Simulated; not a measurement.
# How long does revPBE0 take for GeNH3Br2?

GeNH3Br2 has 7 atoms, and is taken here with a charge of +1 and with spin multiplicity 2. A run at the revPBE0-D4/6-31G* level (116 basis functions) needed 3.9 s, on 4 threads of an Arm Neoverse V1. Every run below took under ten seconds.

Neighbour distances: Ge–Br 2.29 to 2.32 Å, Ge–N 1.81 Å, Ge–H 1.53 Å, N–H 1.01 Å. Single points, computed with an electronic-structure code. Settings: no search from other starts. Each one ran with 4 threads of an Arm Neoverse V1.

| Method | Basis | Energy (hartree) | Wall time | Notes |
| --- | --- | --- | --- | --- |
| BLYP-D4 | cc-pVTZ-DK (201 functions) | −7367.99797 | 3.5 s | unrestricted |
| revPBE0-D4 | 6-31G* (116 functions) | −7280.21815 | 3.9 s | restricted open-shell |

No ratio is drawn from the two times, since the runs differ in settings.

The revPBE0-D4/6-31G* run was launched with `dft run in.yaml --threads 4 --pin off --events-out ev --progress --plain --max-ram 10444MiB`.

Times are wall-clock times, each measured once on a shared host, where other jobs can slow it. The program was a development build of December 2026, and later builds may differ in speed. The results hold for the settings shown, and need not be converged.
